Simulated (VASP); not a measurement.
# CaO (Fm-3m) in VASP: a series of runs

The runs below take CaO through elastic constants, optics ip, with PBEsol, PBE, LDA.

Program: VASP 6.6.1. These are calculated values, not measurements. Logs are shortened: lines on timing, memory, paths and dates and some standing lists are left out, and cuts for length are marked.

## Step 1: Starting point

Symmetry: Fm-3m, No. 225, cubic system. Conventional cell: a = 4.807 Å, b = 4.807 Å, c = 4.807 Å, α = 90.00°, β = 90.00°, γ = 90.00°. Ca (site symmetry m-3m) has 6 O at 2.40 Å as nearest neighbours. O (site symmetry m-3m) has 6 Ca at 2.40 Å as nearest neighbours.

The cell is a database's computed one.

## Step 2: Elastic constants, PBEsol

The input, INCAR:

```
PREC = Accurate ; ENCUT = 600
EDIFF = 1E-8 ; ISMEAR = -1
SIGMA = 0.05 ; LREAL = False
LASPH = True ; NELM = 100
ALGO = Normal ; ISIF = 3
LWAVE = False ; LCHARG = False
GGA = PS ; NBANDS = 15
IBRION = 6 ; NFREE = 2
POTIM = 0.015 ; NSW = 1
```

The input, KPOINTS:

```
Automatic mesh
0
Gamma
  7 7 7
```

The input, POSCAR:

```
CaO
1.0
    0.0000000000      2.4035556960      2.4035556960
    2.4035556960      0.0000000000      2.4035556960
    2.4035556960      2.4035556960      0.0000000000
Ca O
1 1
Direct
    0.0000000000      0.0000000000      0.0000000000
    0.5000000000      0.5000000000      0.5000000000
```

Potentials or basis: VASP PAW PBE potentials, release 64 (Ca_sv, O).

On the command line:

```bash
$ cat potpaw_PBE.64/Ca_sv/POTCAR potpaw_PBE.64/O/POTCAR > POTCAR
$ mpirun -np 1 vasp_std > vasp.out
```

OUTCAR:

```text
PREC = Accurate
   ENCUT = 600
   EDIFF = 1E-8
   ISMEAR = -1
   LREAL = False
   LASPH = True
   NELM = 100
   ISIF = 3
   GGA = PS
   IBRION = 6
   NFREE = 2
   POTIM = 0.015
   NSW = 1

 ion  position               nearest neighbor table
   1  0.000  0.000  0.000-   2 2.40   2 2.40   2 2.40   2 2.40   2 2.40   2 2.40
   2  0.500  0.500  0.500-   1 2.40   1 2.40   1 2.40   1 2.40   1 2.40   1 2.40

  LATTYP: Found a face centered cubic cell.
 ALAT       =     4.8071113920

  Lattice vectors:

 A1 = (   0.0000000000,   2.4035556960,   2.4035556960)
 A2 = (   2.4035556960,   0.0000000000,   2.4035556960)
 A3 = (   2.4035556960,   2.4035556960,   0.0000000000)

Analysis of symmetry for initial positions (statically):
=====================================================================
 Subroutine PRICEL returns:
 Original cell was already a primitive cell.

 Routine SETGRP: Setting up the symmetry group for a
 face centered cubic supercell.

 Subroutine GETGRP returns: Found 48 space group operations
 (whereof 48 operations were pure point group operations)
 out of a pool of 48 trial point group operations.

The static configuration has the point symmetry O_h .

Analysis of symmetry for dynamics (positions and initial velocities):
=====================================================================
 Subroutine PRICEL returns:
 Original cell was already a primitive cell.

 Routine SETGRP: Setting up the symmetry group for a
 face centered cubic supercell.

 Subroutine GETGRP returns: Found 48 space group operations
 (whereof 48 operations were pure point group operations)
 out of a pool of 48 trial point group operations.

The dynamic configuration has the point symmetry O_h .

 Subroutine INISYM returns: Found 48 space group operations
 (whereof 48 operations are pure point group operations),
 and found     1 'primitive' translations

[... 353 lines left out ...]
     14       9.9214      0.00000
[... 401 lines left out ...]
      2     -17.0823      2.00000
      3     -16.1971      2.00000
      4     -16.1131      2.00000
      5     -12.1546      2.00000
      6      -0.2175      2.00000
      7       1.0293      2.00000
      8       1.0338      2.00000
      9       9.0937      0.00000
     10       9.4384      0.00000
     11      10.5985      0.00000
     12      11.2591      0.00000
     13      12.6032      0.00000
     14      13.1945      0.00000
     15      16.1506      0.00000

 [... further k-points ...]
[... 5 lines left out ...]
  --------------------------------------------------------------------------------------
  -------------------------------------------------------------------------------------
  Total       -0.3812208     -0.3871847     -0.3871847      0.0000000     -0.0000000      0.0000000
  in kB      -21.9935108    -22.3375834    -22.3375834      0.0000000     -0.0000000      0.0000000
  external PRESSURE =     -22.2228926 kB  Pullay stress =       0.0000000 kB
[... 17 lines left out ...]
  FREE ENERGIE OF THE ION-ELECTRON SYSTEM (eV)
  ---------------------------------------------------
  free  energy   TOTEN  =       -13.4101988800 eV

  energy  without entropy=      -13.4101988800  energy(sigma->0) =      -13.41019888

 INTERNAL STRAIN TENSORS FROM STRAINED CELLS
 ============================================

 INTERNAL STRAIN TENSOR FOR ION    1 for displacements in x,y,z  (eV/Angst):
          X           Y           Z          XY          YZ          ZX
  --------------------------------------------------------------------------------
  x     0.00000    -0.00000     0.00000    -0.00000    -0.00000     0.00000
  y     0.00000     0.00000    -0.00000     0.00000     0.00000    -0.00000
  z     0.00000     0.00000     0.00000     0.00000     0.00000     0.00000

 INTERNAL STRAIN TENSORS FROM DISPLACED ATOMS
 ============================================

 INTERNAL STRAIN TENSOR FOR ION    1 for displacements in x,y,z  (eV/Angst):
          X           Y           Z          XY          YZ          ZX
  --------------------------------------------------------------------------------
  x     0.00000     0.00000     0.00000     0.00000     0.00000     0.00000
  y     0.00000     0.00000     0.00000     0.00000     0.00000     0.00000
  z     0.00000     0.00000     0.00000     0.00000     0.00000     0.00000

 INTERNAL STRAIN TENSOR FOR ION    2 for displacements in x,y,z  (eV/Angst):
          X           Y           Z          XY          YZ          ZX
  --------------------------------------------------------------------------------
  x     0.00000     0.00000     0.00000     0.00000     0.00000     0.00000
  y     0.00000     0.00000     0.00000     0.00000     0.00000     0.00000
  z     0.00000     0.00000     0.00000     0.00000     0.00000     0.00000

 Eigenvectors and eigenvalues of the dynamical matrix
 ----------------------------------------------------

   1 f  =    7.830132 THz    49.198169 2PiTHz  261.185083 cm-1    32.382809 meV
             X         Y         Z           dx          dy          dz
      0.000000  0.000000  0.000000     0.000000    0.000000   -0.534516
      2.403556  2.403556  2.403556     0.000000   -0.000000    0.845158
[... 21 lines left out ...]
   6 f/i=    0.003388 THz     0.021287 2PiTHz    0.113011 cm-1     0.014012 meV
             X         Y         Z           dx          dy          dz
      0.000000  0.000000  0.000000    -0.029128    0.294838    0.791527
      2.403556  2.403556  2.403556    -0.018422    0.186469    0.500597

--------------------------------------------------------------------------------------------------------

 ELASTIC MODULI CONTR FROM IONIC RELAXATION (kBar)
 Direction    XX          YY          ZZ          XY          YZ          ZX
 --------------------------------------------------------------------------------
 XX           0.0000      0.0000      0.0000      0.0000      0.0000      0.0000
 YY           0.0000      0.0000      0.0000      0.0000      0.0000      0.0000
 ZZ           0.0000      0.0000      0.0000      0.0000      0.0000      0.0000
 XY           0.0000      0.0000      0.0000      0.0000      0.0000      0.0000
 YZ           0.0000      0.0000      0.0000      0.0000      0.0000      0.0000
 ZX           0.0000      0.0000      0.0000      0.0000      0.0000      0.0000
 --------------------------------------------------------------------------------

 TOTAL ELASTIC MODULI (kBar)
 Direction    XX          YY          ZZ          XY          YZ          ZX
 --------------------------------------------------------------------------------
 XX        2095.5034    568.1881    568.1881     -0.0000     -0.0000      0.0000
 YY         568.1881   2095.5034    568.1881      0.0000     -0.0000      0.0000
 ZZ         568.1881    568.1881   2095.5034      0.0000     -0.0000      0.0000
 XY          -0.0000      0.0000      0.0000    762.9755      0.0000      0.0000
 YZ          -0.0000     -0.0000     -0.0000      0.0000    762.9755     -0.0000
 ZX           0.0000      0.0000      0.0000      0.0000     -0.0000    762.9755
 --------------------------------------------------------------------------------
```

OSZICAR:

```text
N       E                     dE             d eps       ncg     rms          rms(c)
DAV:   1     0.136241183681E+03    0.13624E+03   -0.91374E+03   600   0.123E+03
DAV:   2    -0.912977647758E+01   -0.14537E+03   -0.13634E+03   769   0.308E+02
DAV:   3    -0.147500320157E+02   -0.56203E+01   -0.55853E+01   720   0.625E+01
[... 192 lines left out ...]
DAV:   5    -0.134101991309E+02   -0.10796E-05   -0.91736E-06  1333   0.292E-02    0.135E-02
DAV:   6    -0.134101988186E+02    0.31223E-06   -0.30936E-06  1459   0.200E-02    0.177E-03
DAV:   7    -0.134101988659E+02   -0.47230E-07   -0.68145E-07  1389   0.703E-03    0.108E-03
DAV:   8    -0.134101988776E+02   -0.11690E-07   -0.16216E-08  1468   0.144E-03    0.286E-04
DAV:   9    -0.134101988800E+02   -0.24074E-08   -0.35187E-09   719   0.606E-04
  17 F= -.13410199E+02 E0= -.13410199E+02  d E =-.333574E-11
```

It took 2.5 min on 1 thread of Intel Xeon 6975P-C (Granite Rapids), shared host; peak memory 0.23 GiB.

Results:

```
Elastic constants C11, C12, C44                         : 207, 55, 76 GPa
Voigt bulk modulus                                      : 106 GPa
Highest phonon frequency at Γ, LO-TO splitting left out : 261 cm⁻¹
```

Phonon frequencies in cm⁻¹ (negative: imaginary):
```tsv
q point	frequencies
(0.000, 0.000, 0.000)	0 0 0 261 261 261
```

Elastic tensor in Voigt notation (GPa, in the Cartesian axes of the cell as first typed):
```
207  55  55   0   0   0
 55 207  55   0   0   0
 55  55 207   0   0   0
  0   0   0  76   0   0
  0   0   0   0  76   0
  0   0   0   0   0  76
```

Clamped-ion elastic tensor (GPa):
```
207  55  55   0   0   0
 55 207  55   0   0   0
 55  55 207   0   0   0
  0   0   0  76   0   0
  0   0   0   0  76   0
  0   0   0   0   0  76
```

Pressure term: the cell is under a tension of 2.2 GPa (a pressure of −2.2 GPa), the mean of the first three numbers on the first "in kB" line of OUTCAR. That line isn't among those quoted here. With IBRION = 6, VASP's tables follow a convention in which the nine constants of the upper-left block (C11, C12, …, C33) lack the cell's pressure, while stability, moduli and sound speeds follow from the slopes of stress against strain, which include it. So 2.2 GPa was taken from those nine, and the others, such as C44, are unchanged. That makes C11 207 GPa in place of 210, and the Voigt bulk modulus 106 GPa in place of 108. The table in the OUTCAR excerpt is as VASP printed it.

Caveat: the cell is under stress, which shifts elastic constants; the PAW data sets were made with another functional, which shifts forces and pressure a little.

## Step 3: Optics ip, PBE

The input, INCAR:

```
SYSTEM = CaO
PREC     = Accurate       ! precision mode
ENCUT    = 460            ! plane-wave cutoff, eV
ISMEAR   = 0              ! smearing method
SIGMA    = 0.02           ! smearing width, eV
EDIFF    = 1E-7           ! SCF threshold, eV
LASPH    = .TRUE.         ! aspherical terms in the spheres
KPAR     = 4            
LWAVE    = .TRUE.         ! write WAVECAR
LCHARG   = .FALSE.        ! write CHGCAR
LOPTICS  = .TRUE.         ! frequency-dependent dielectric function
ALGO     = Normal         ! electronic algorithm
NBANDS   = 24             ! bands
NEDOS    = 2000           ! points of the DOS
CSHIFT   = 0.1          
GGA      = PE             ! functional
```

The input, KPOINTS:

```
k-points
0
Gamma
  8 8 8
```

POSCAR is that of step 2.

Potentials or basis: VASP PAW PBE potentials, release 64 (Ca_sv, O).

On the command line:

```bash
$ cat potpaw_PBE.64/Ca_sv/POTCAR potpaw_PBE.64/O/POTCAR > POTCAR
$ mpirun -np 4 vasp_std > vasp.out
```

OUTCAR:

```text
SYSTEM = CaO
   PREC = Accurate
   ENCUT = 460
   ISMEAR = 0
   EDIFF = 1E-7
   LASPH = .TRUE.

   CSHIFT = 0.1
   GGA = PE

 ion  position               nearest neighbor table
   1  0.000  0.000  0.000-   2 2.40   2 2.40   2 2.40   2 2.40   2 2.40   2 2.40
   2  0.500  0.500  0.500-   1 2.40   1 2.40   1 2.40   1 2.40   1 2.40   1 2.40

  LATTYP: Found a face centered cubic cell.
 ALAT       =     4.8071113920

  Lattice vectors:

 A1 = (   0.0000000000,   2.4035556960,   2.4035556960)
 A2 = (   2.4035556960,   0.0000000000,   2.4035556960)
 A3 = (   2.4035556960,   2.4035556960,   0.0000000000)

Analysis of symmetry for initial positions (statically):
=====================================================================
 Subroutine PRICEL returns:
 Original cell was already a primitive cell.

 Routine SETGRP: Setting up the symmetry group for a
 face centered cubic supercell.

 Subroutine GETGRP returns: Found 48 space group operations
 (whereof 48 operations were pure point group operations)
 out of a pool of 48 trial point group operations.

The static configuration has the point symmetry O_h .

Analysis of symmetry for dynamics (positions and initial velocities):
=====================================================================
 Subroutine PRICEL returns:
 Original cell was already a primitive cell.

 Routine SETGRP: Setting up the symmetry group for a
 face centered cubic supercell.

 Subroutine GETGRP returns: Found 48 space group operations
 (whereof 48 operations were pure point group operations)
 out of a pool of 48 trial point group operations.

The dynamic configuration has the point symmetry O_h .

 Subroutine INISYM returns: Found 48 space group operations
 (whereof 48 operations are pure point group operations),
 and found     1 'primitive' translations

----------------------------------------------------------------------------------------

                                     Primitive cell

  volume of cell :      27.7711

  direct lattice vectors                    reciprocal lattice vectors
     0.000000000  2.403555696  2.403555696    -0.208025136  0.208025136  0.208025136
     2.403555696  0.000000000  2.403555696     0.208025136 -0.208025136  0.208025136
     2.403555696  2.403555696  0.000000000     0.208025136  0.208025136 -0.208025136

  length of vectors
     3.399141063  3.399141063  3.399141063     0.360310104  0.360310104  0.360310104

  position of ions in fractional coordinates (direct lattice)
     0.000000000  0.000000000  0.000000000
     0.500000000  0.500000000  0.500000000

[... 133 lines left out ...]
 val. band max:        2.3457585987   @ k =   0.0000   0.0000   0.0000
 cond. band min:       5.9831447094   @ k =   0.5000   0.5000   0.0000
 fundamental gap:      3.6373861108
 Fermi energy:         2.4260613145

 k-point     1 :       0.0000    0.0000    0.0000
  band No.  band energies     occupation
      1     -35.2913      2.00000
      2     -16.0552      2.00000
      3     -16.0552      2.00000
      4     -16.0552      2.00000
      5     -13.1831      2.00000
      6       2.3458      2.00000
[... 541 lines left out ...]
     19      25.6518      0.00000
     20      27.7608      0.00000

 [... further k-points ...]

 [bands above 20 left out]

------------------------ aborting loop because EDIFF is reached ----------------------------------------

  FORCE on cell =-STRESS in cart. coord.  units (eV):
  Direction    XX          YY          ZZ          XY          YZ          ZX
  --------------------------------------------------------------------------------------
  -------------------------------------------------------------------------------------
  Total        0.2850513      0.2850513      0.2850513     -0.0000000      0.0000000     -0.0000000
  in kB       16.4452724     16.4452724     16.4452724     -0.0000000      0.0000000     -0.0000000
  external PRESSURE =      16.4452724 kB  Pullay stress =       0.0000000 kB

 VOLUME and BASIS-vectors are now :
 -----------------------------------------------------------------------------
  energy-cutoff  :      460.00
  volume of cell :       27.77
      direct lattice vectors                 reciprocal lattice vectors
     0.000000000  2.403555696  2.403555696    -0.208025136  0.208025136  0.208025136
     2.403555696  0.000000000  2.403555696     0.208025136 -0.208025136  0.208025136
     2.403555696  2.403555696  0.000000000     0.208025136  0.208025136 -0.208025136

 POSITION                                       TOTAL-FORCE (eV/Angst)
 -----------------------------------------------------------------------------------
      0.00000      0.00000      0.00000        -0.000000      0.000000     -0.000000
      2.40356      2.40356      2.40356         0.000000     -0.000000      0.000000
 -----------------------------------------------------------------------------------
    total drift:                                0.000000     -0.000000     -0.000000

  FREE ENERGIE OF THE ION-ELECTRON SYSTEM (eV)
  ---------------------------------------------------
  free  energy   TOTEN  =       -12.8041961396 eV

  energy  without entropy=      -12.8041961396  energy(sigma->0) =      -12.80419614

 electrical conductivity sigma (Mega S m-1) (frequency dependency in vasprun.xml)
  --------------------------------------------------------------------------------------
       0.000       0.000       0.000
       0.000       0.000       0.000
       0.000       0.000       0.000

  frequency dependent IMAGINARY DIELECTRIC FUNCTION (independent particle, no local field effects) density-density
     E(ev)      X         Y         Z        XY        YZ        ZX
  --------------------------------------------------------------------------------------------------------------
     0.00000     0.00000     0.00000     0.00000     0.00000     0.00000     0.00000
     0.85614     0.00847     0.00847     0.00847    -0.00000    -0.00000    -0.00000
     1.71229     0.01931     0.01931     0.01931    -0.00000    -0.00000    -0.00000
     2.56843     0.03784     0.03784     0.03784    -0.00000    -0.00000    -0.00000
     3.42458     0.09283     0.09283     0.09283    -0.00000    -0.00000    -0.00000
     4.28072     1.19636     1.19636     1.19636    -0.00000    -0.00000    -0.00000
[... 92 lines left out ...]
    83.90214     0.00021     0.00021     0.00021     0.00000     0.00000    -0.00000
    84.75828     0.00020     0.00020     0.00020     0.00000     0.00000    -0.00000

  frequency dependent      REAL DIELECTRIC FUNCTION (independent particle, no local field effects) density-density
     E(ev)        X           Y           Z          XY          YZ          ZX
  --------------------------------------------------------------------------------------------------------------
     0.00000     3.87895     3.87895     3.87895    -0.00000    -0.00000     0.00000
     0.85614     3.91443     3.91443     3.91443    -0.00000    -0.00000     0.00000
     1.71229     4.03031     4.03031     4.03031    -0.00000    -0.00000     0.00000
     2.56843     4.26521     4.26521     4.26521    -0.00000    -0.00000     0.00000
     3.42458     4.76260     4.76260     4.76260    -0.00000    -0.00000     0.00000
     4.28072     5.55787     5.55787     5.55787    -0.00000    -0.00000    -0.00000
[... 92 lines left out ...]
    83.90214     0.91960     0.91960     0.91960     0.00000     0.00000    -0.00000
    84.75828     0.92138     0.92138     0.92138     0.00000     0.00000    -0.00000

  frequency dependent IMAGINARY DIELECTRIC FUNCTION (independent particle, no local field effects) current-current
     E(ev)      X         Y         Z        XY        YZ        ZX
  --------------------------------------------------------------------------------------------------------------
     0.00000    13.44991    13.44991    13.44991    -0.00000    -0.00000     0.00000
     0.85614     0.68921     0.68921     0.68921    -0.00000    -0.00000     0.00000
     1.71229     0.37321     0.37321     0.37321    -0.00000    -0.00000     0.00000
     2.56843     0.29206     0.29206     0.29206    -0.00000    -0.00000     0.00000
     3.42458     0.31254     0.31254     0.31254    -0.00000    -0.00000     0.00000
     4.28072     1.40981     1.40981     1.40981    -0.00000    -0.00000     0.00000
[... 92 lines left out ...]
    83.90214     0.00002     0.00002     0.00002    -0.00000    -0.00000    -0.00000
    84.75828     0.00002     0.00002     0.00002    -0.00000    -0.00000    -0.00000

  frequency dependent      REAL DIELECTRIC FUNCTION (independent particle, no local field effects) current-current
     E(ev)        X           Y           Z          XY          YZ          ZX
  --------------------------------------------------------------------------------------------------------------
     0.00000     3.87678     3.87678     3.87678    -0.00000    -0.00000     0.00000
     0.85614     3.91209     3.91209     3.91209    -0.00000    -0.00000     0.00000
     1.71229     4.02767     4.02767     4.02767    -0.00000    -0.00000     0.00000
     2.56843     4.26185     4.26185     4.26185    -0.00000    -0.00000     0.00000
     3.42458     4.75670     4.75670     4.75670    -0.00000    -0.00000     0.00000
     4.28072     5.50071     5.50071     5.50071    -0.00000    -0.00000     0.00000
[... 92 lines left out ...]
    83.90214     0.91960     0.91960     0.91960     0.00000     0.00000    -0.00000
    84.75828     0.92138     0.92138     0.92138     0.00000     0.00000    -0.00000
```

Wall time 5.2 s (4 MPI ranks of AMD EPYC 9R45 (Zen 5), shared host); peak memory 0.13 GiB.

What came out:

| Property | Result |
| --- | --- |
| Band gap on the k mesh | 3.64 eV, indirect (least direct gap 4.01 eV) |

Caveat: the cutoff is under 1.25 times the usual one of these potentials, so pressure, stress and relaxed cells hold a basis-set (Pulay) error.

(Continued in part 2 of 2.)
